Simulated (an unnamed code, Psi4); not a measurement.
# SbHCl at 14 levels of theory: results, times and hardware

SbHCl (SMILES [Cl][SbH]) has 3 atoms, and is taken here as neutral and with spin multiplicity 2. A run at the CCSD(T)/def2-TZVPPD level (124 basis functions) took 66 s in the unnamed code, on 2 threads of an Intel Xeon 6975P-C (Granite Rapids).

Neighbour distances: Sb–Cl 2.35 Å, Sb–H 1.72 Å. Single points, computed with the unnamed code. Settings: unrestricted.

| Method | Basis | Energy (hartree) | Correlation energy (hartree) | Wall time | Hardware | Notes |
| --- | --- | --- | --- | --- | --- | --- |
| PBE | STO-3G (37 functions) | −6708.40773 | – | 2.8 s | 1 thread, Arm Neoverse V1 |  |
| revPBE | STO-3G (37 functions) | −6708.79727 | – | 2.8 s | 1 thread, Arm Neoverse V1 |  |
| r²SCAN | STO-3G (37 functions) | −6709.41368 | – | 9.0 s | 1 thread, Arm Neoverse V1 |  |
| HF | STO-3G (37 functions) | −6706.55722 | – | 0.54 s | 1 thread, Arm Neoverse V1 |  |
| HSE06 | STO-3G (37 functions) | −6708.83759 | – | 3.6 s | 1 thread, Arm Neoverse V1 |  |
| PBE0 | STO-3G (37 functions) | −6708.82232 | – | 3.3 s | 1 thread, Arm Neoverse V1 |  |
| ωB97M-V | STO-3G (37 functions) | −6709.38935 | – | 31 s | 1 thread, Arm Neoverse V1 |  |
| B2PLYP | STO-3G (37 functions) | −6708.58713 | – | 3.6 s | 1 thread, Arm Neoverse V1 | 23 frozen orbitals |
| MP2 | STO-3G (37 functions) | −6706.58233 | −0.02511 | 0.56 s | 1 thread, Arm Neoverse V1 | 23 frozen orbitals |
| RPA@PBE | STO-3G (37 functions) | −6706.62316 | −0.07968 | 3.3 s | 1 thread, Arm Neoverse V1 | 23 frozen orbitals |
| CCSD(T) | STO-3G (37 functions) | −6706.59530 | −0.03808 | 0.77 s | 1 thread, Arm Neoverse V1 | 23 frozen orbitals |
| CCSD(T) | def2-TZVPPD (124 functions) | −699.93509 | −0.55022 | 66 s | 2 threads, Intel Xeon 6975P-C (Granite Rapids) | 9 frozen orbitals; core potential |
| CCSDT | STO-3G (37 functions) | −6706.59548 | −0.03825 | 1.1 s | 1 thread, Arm Neoverse V1 | 23 frozen orbitals |
| CCSDT(Q) | STO-3G (37 functions) | −6706.59548 | −0.03826 | 1.7 s | 1 thread, Arm Neoverse V1 | 23 frozen orbitals |
| full CI | STO-3G (37 functions) | −6706.59548 | – | 1.3 s | 1 thread, Arm Neoverse V1 | 23 frozen orbitals |

No ratio to PBE/STO-3G is drawn for the higher levels, because of different hardware or settings or searches for a lower state. CCSDT(Q)/STO-3G lies 0.18 millihartree below CCSD(T)/STO-3G.

The geometry is the same as above. Single points, run with Psi4 1.11. Settings: unrestricted.

| Method | Basis | Energy (hartree) | Correlation energy (hartree) | Dipole (D) | Notes |
| --- | --- | --- | --- | --- | --- |
| PBE | def2-SVP (49 functions) | −700.71438 | – | 1.99 | core potential |
| HF | def2-SVP (49 functions) | −699.21238 | – | 2.71 | core potential; also forces |
| PBE0 | def2-SVPD (67 functions) | −700.77499 | – | 2.31 | core potential |
| MP2 | def2-TZVP (93 functions) | −699.88986 | −0.50618 | – | 9 frozen orbitals; core potential |
| CCSD(T) | STO-3G (37 functions) | −6706.59530 | −0.03808 | – | 23 frozen orbitals |

No ratio to PBE/def2-SVP is drawn for PBE0/def2-SVPD, MP2/def2-TZVP or CCSD(T)/STO-3G, since the runs differ in hardware or settings.

The CCSD(T)/def2-TZVPPD run was launched with `dft run input.yaml --threads 2 --pin off --max-ram 5400MiB --backend cpu --events-out ev --progress --plain --runs-dir out`.

Each time is the wall time of a single run on a host shared with other jobs, which makes it rough. The times of the unnamed code are those of a development build of December 2026. Unless noted, its times include a search for a lower state from other starts. Results belong to these settings; their convergence is not shown here.
